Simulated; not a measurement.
# Timings for Si3H8O10: PBE, PBE0 and more

Si3H8O10 has 21 atoms, and is taken here with a charge of +1 and with spin multiplicity 2. A run at the PBE0-D4/def2-SVP level (234 basis functions) took 35 s, on 4 threads of an Arm Neoverse V1. Every run below took under five minutes.

Neighbour distances: Si–O 1.66 to 1.70 Å, O–O 1.21 Å, Si–H 1.49 to 1.51 Å, O–H 0.97 to 1.00 Å. No bond of normal length joins Si2H4O4, SiH4O2, O2 and O2, which come within 1.69 Å. Single points, run with an electronic-structure code. Settings: def2-SVP (234 functions); unrestricted; no search from other starts. Each one ran with 4 threads of an Arm Neoverse V1.

| Method | Energy (hartree) | Wall time | Notes |
| --- | --- | --- | --- |
| PBE-D4 | −1623.06398 | 16 s | started from an earlier run |
| B97M-V | −1623.70820 | 61 s | started from an earlier run |
| PBE0-D4 | −1623.03288 | 35 s |  |

No ratio to PBE-D4 is drawn for B97M-V or PBE0-D4, because of different settings or a start from an earlier run. ⟨S²⟩ of the unrestricted determinant reaches 2.27, against 0.75 for a pure spin state.

The PBE0-D4 run was launched with `dft run in.yaml --threads 4 --pin off --events-out ev --progress --plain --max-ram 6963MiB`.

Each time is the wall time of a single run on a host shared with other jobs, which makes it rough. The program was a development build of December 2026, and later builds may differ in speed. The results hold for the settings shown, and need not be converged.
